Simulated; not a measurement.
C3H7Zn: results and run times by method

C3H7Zn has 11 atoms, and is taken here with a charge of +1 and with spin multiplicity 3, which need not be its ground state. A run at the PBE0/def2-TZVPD level (225 basis functions) needed 12 s, on 2 threads of an Intel Xeon at 2.7 GHz.

Neighbour distances: Zn–C 1.93 to 2.34 Å, C–C 1.37 Å, C–H 1.11 Å. Single point, computed with an electronic-structure code. Settings: def2-TZVPD (225 functions); unrestricted. PBE0 took 12 s on 2 threads of an Intel Xeon at 2.7 GHz. Result: energy −1897.13480 hartree.

Another geometry was used too. Neighbour distances: Zn–C 1.91 to 2.30 Å, C–C 1.36 Å, C–H 1.10 Å. Single point, run with an electronic-structure code. Settings: def2-SVP (108 functions); unrestricted; no search from other starts. r²SCAN-D4 took 3.3 s on 2 threads of an Intel Xeon at 2.7 GHz. Result: energy −1897.06017 hartree.

The PBE0/def2-TZVPD run was launched with:
    dft run input.yaml --threads 2 --pin off --max-ram 4350MiB --events-out events.jsonl --progress --plain --runs-dir runs

Times are wall-clock times, each measured once on a host shared with other jobs, which makes it rough. The times of the program are those of a development build of December 2026. Unless noted, its times include a search for a lower state from other starts. Results belong to these settings; their convergence is not shown here.
